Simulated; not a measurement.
# C12H10I: results and run times by method

C12H10I has 23 atoms, and is taken here as neutral and with spin multiplicity 2. A run at the PBE0-D4/def2-SVP level (244 basis functions) needed 15 s, on 4 threads of an Intel Xeon 6975P-C (Granite Rapids). Every run below took under a minute.

Neighbour distances: C–I 2.15 Å, C–C 1.40 to 1.41 Å, C–H 1.10 Å. Single points, run with an electronic-structure code. Settings: def2-SVP (244 functions); unrestricted; no search from other starts; core potential. Each run used 4 threads of an Intel Xeon 6975P-C (Granite Rapids).
- PBE-D4 (started from an earlier run): 5.0 s; energy −759.95198 hartree
- B97M-V (started from an earlier run): 20 s; energy −760.52735 hartree
- PBE0-D4: 15 s; energy −760.01264 hartree

No ratio to PBE-D4 is drawn for B97M-V or PBE0-D4, because of different settings or a start from an earlier run.

The PBE0-D4 run was launched with `dft run in.yaml --threads 4 --pin off --events-out ev --progress --plain --max-ram 6963MiB`.

Each time is the wall time of a single run on a host shared with other jobs, which makes it rough. The program was a development build of December 2026, and later builds may differ in speed. The results hold for the settings shown, and need not be converged.
